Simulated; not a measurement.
# C3H10GeS: results and run times by method

C3H10GeS (SMILES SCC[CH2][GeH3]) has 15 atoms, and is taken here as neutral and with spin multiplicity 1. A run at the CCSD(T)/def2-SVP level (142 basis functions) needed 14 s, on 2 threads of an Intel Xeon 6975P-C (Granite Rapids).

Neighbour distances include: Ge–C 1.98 Å, C–S 1.84 Å, C–C 1.53 Å, Ge–H 1.55 to 1.56 Å. Single points, computed with an electronic-structure code. Each one ran with 2 threads of an Intel Xeon 6975P-C (Granite Rapids).
- MP2 (def2-TZVPP, 323 functions; 17 frozen orbitals): 11 s; energy −2593.34188 hartree, correlation energy −0.97732 hartree
- CCSD(T) (def2-SVP, 142 functions; 17 frozen orbitals): 14 s; energy −2592.73373 hartree, correlation energy −0.89949 hartree

No cost ratio is given, since the runs differ in settings.

Another geometry was used too. Neighbour distances include: Ge–C 1.98 Å, C–S 1.83 Å, C–C 1.52 Å, Ge–H 1.49 to 1.50 Å. Single point, run with an electronic-structure code. Settings: def2-SVP (142 functions); no search from other starts. r²SCAN-D4 took 1.8 s on 2 threads of an Intel Xeon 6975P-C (Granite Rapids). Result: energy −2594.93744 hartree, HOMO–LUMO gap 5.99 eV.

The CCSD(T)/def2-SVP run was launched with `dft run input.yaml --threads 2 --pin off --max-ram 5220MiB --events-out events.jsonl --progress --plain --runs-dir runs`.

Each time is the wall time of a single run on a host shared with other jobs, which makes it rough. The times of the program are those of a development build of December 2026. Unless noted, its times include a search for a lower state from other starts. The results hold for the settings shown, and need not be converged.
